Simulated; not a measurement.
# LuCoAl: results and run times by method

The system is a crystal of composition LuCoAl. A relaxation of cell and atoms at the r²SCAN level (12 atoms, 4×8×8 k mesh) needed 18 min, on 8 threads of an Arm Neoverse V2.

Starting cell: 12 atoms, space group Amm2, edges of 8.358, 5.272 and 5.272 Å, angles of 60.9°, 90° and 90°, 16.92 Å³ per atom. Relaxations of cell and atoms, run with an electronic-structure code. Further output: populations. Settings: a 4×8×8 k mesh; spin-polarised.

| Method | Basis | Relaxed volume (Å³/atom) | Gap (eV) | Net moment (μB) | Wall time | Hardware | Notes |
| --- | --- | --- | --- | --- | --- | --- | --- |
| PBEsol | PAW, 420 eV | 16.02 | none | 0.00 | 16 min | 8 threads, Arm Neoverse V1 |  |
| r²SCAN | PAW, 500 eV | 16.72 | none | 4.51 | 18 min | 8 threads, Arm Neoverse V2 | also fields on a grid |

No ratio is drawn from the two times, since the runs differ in hardware and settings.

The r²SCAN run was launched with `dft run input.yaml --threads 8 --pin off --max-ram 14336MiB --backend cpu --events-out ev --progress --plain --runs-dir out`.

Times are wall-clock times, each measured once on a host shared with other jobs, which makes it rough. The times of the program are those of a development build of December 2026. Some runs may not have reached the lowest state. Results belong to these settings; their convergence is not shown here.
